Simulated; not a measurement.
# The cost of calculations on C3H4LiN

C3H4LiN has 9 atoms, and is taken here as neutral and with spin multiplicity 1. A run at the CCSD(T)/def2-TZVPP level (199 basis functions) took 76 s, on 2 threads of an Arm Neoverse V2. Every run below took under five minutes.

Neighbour distances include: C–N 1.43 to 1.60 Å, C–C 1.32 to 1.41 Å, Li–N 1.86 Å, Li–C 1.92 to 2.51 Å. Single points, run with an electronic-structure code. Settings: def2-TZVPP (199 functions). Hardware for each run: 2 threads of an Arm Neoverse V2.

| Method | Energy (hartree) | Correlation energy (hartree) | HOMO–LUMO gap (eV) | Wall time | Notes |
| --- | --- | --- | --- | --- | --- |
| PBE-D4 | −178.74509 | – | – | 2.4 s |  |
| r²SCAN-D4 | −178.87411 | – | – | 4.5 s |  |
| B3LYP-D4 | −178.99924 | – | – | 2.6 s |  |
| PBE0-D4 | −178.75796 | – | 4.55 | 2.7 s |  |
| ωB97M-V | −178.90028 | – | – | 10 s |  |
| CCSD(T) | −178.59272 | −0.79306 | – | 76 s | 4 frozen orbitals |

On like hardware and at like settings, r²SCAN-D4 took about 1.9 times as long as PBE-D4, ωB97M-V about 4.2 times and CCSD(T) about 32 times.

The CCSD(T) run was launched with `dft run in.yaml --threads 2 --pin off --events-out ev --progress --plain --max-ram 4352MiB`.

Times are wall-clock times, each measured once on a shared host, where other jobs can slow it. The program was a development build of December 2026, and later builds may differ in speed. Unless noted, its times include a search for a lower state from other starts. Results belong to these settings; their convergence is not shown here.
